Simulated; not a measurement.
# C34H16F6 at 3 levels of theory: results, times and hardware

C34H16F6 (SMILES FC(F)(F)C#Cc1ccc(C#Cc2ccc(C#Cc3ccc(C#Cc4ccc(C(F)(F)F)cc4)cc3)cc2)cc1) has 56 atoms, and is taken here as neutral and with spin multiplicity 1. A run at the PBE0-D4/def2-SVP level (640 basis functions) finished in 18 s, on one NVIDIA H100 GPU and 2 threads of an AMD EPYC 7R13 (Zen 3), building on an earlier run. Every run below took under a minute.

Neighbour distances: C–F 1.35 to 1.36 Å, C–C 1.23 to 1.51 Å, C–H 1.10 Å. Single points, run with an electronic-structure code. Settings: def2-SVP (640 functions); no search from other starts; density fitting; started from an earlier run. Hardware for each run: one NVIDIA H100 GPU and 2 threads of an AMD EPYC 7R13 (Zen 3).

| Method | Energy (hartree) | HOMO–LUMO gap (eV) | Dipole (D) | Wall time | Notes |
| --- | --- | --- | --- | --- | --- |
| PBE-D4 | −1900.63310 | 2.00 | 1.58 | 21 s | also forces |
| r²SCAN-D4 | −1901.74571 | 2.17 | – | 16 s |  |
| PBE0-D4 | −1900.69737 | 3.36 | 1.53 | 18 s | also forces |

No ratio to PBE-D4 is drawn for r²SCAN-D4 or PBE0-D4, because of different settings or a start from an earlier run. A busy host probably lengthened the run of PBE-D4.

The PBE0-D4 run was launched with `dft run in.yaml --threads 2 --pin off --events-out ev --progress --plain --max-ram 32768MiB --backend cuda --devices 0, --max-vram 18GiB`.

Times are wall-clock times, each measured once on a shared host, where other jobs can slow it. Other jobs may have used the GPU too. The times of the program are those of a development build of December 2026. Results belong to these settings; their convergence is not shown here.
